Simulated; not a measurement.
# How long does r²SCAN take for GaGeSiHCl?

GaGeSiHCl has 5 atoms, and is taken here with a charge of +1 and with spin multiplicity 1. A run at the r²SCAN-D4/def2-SVP level (105 basis functions) finished in 2.7 s, on 1 thread of an Intel Xeon 6975P-C (Granite Rapids).

Neighbour distances: Ge–Cl 2.42 Å, Ga–Cl 2.33 Å, Ge–Si 2.26 Å, Si–H 1.48 Å. Single points, computed with an electronic-structure code. Each run used 1 thread of an Intel Xeon 6975P-C (Granite Rapids).
- r²SCAN-D4 (def2-SVP, 105 functions; no search from other starts): 2.7 s; energy −4751.05093 hartree, HOMO–LUMO gap 0.64 eV
- HF (STO-3G, 55 functions): 3.3 s; energy −4693.11410 hartree

No cost ratio is given, since the runs differ in settings.

The r²SCAN-D4/def2-SVP run was launched with `dft run input.yaml --threads 1 --pin off --max-ram 2610MiB --events-out events.jsonl --progress --plain --runs-dir runs`.

Times are wall-clock times, each measured once on a host shared with other jobs, which makes it rough. The times of the program are those of a development build of December 2026. Unless noted, its times include a search for a lower state from other starts. The results hold for the settings shown, and need not be converged.
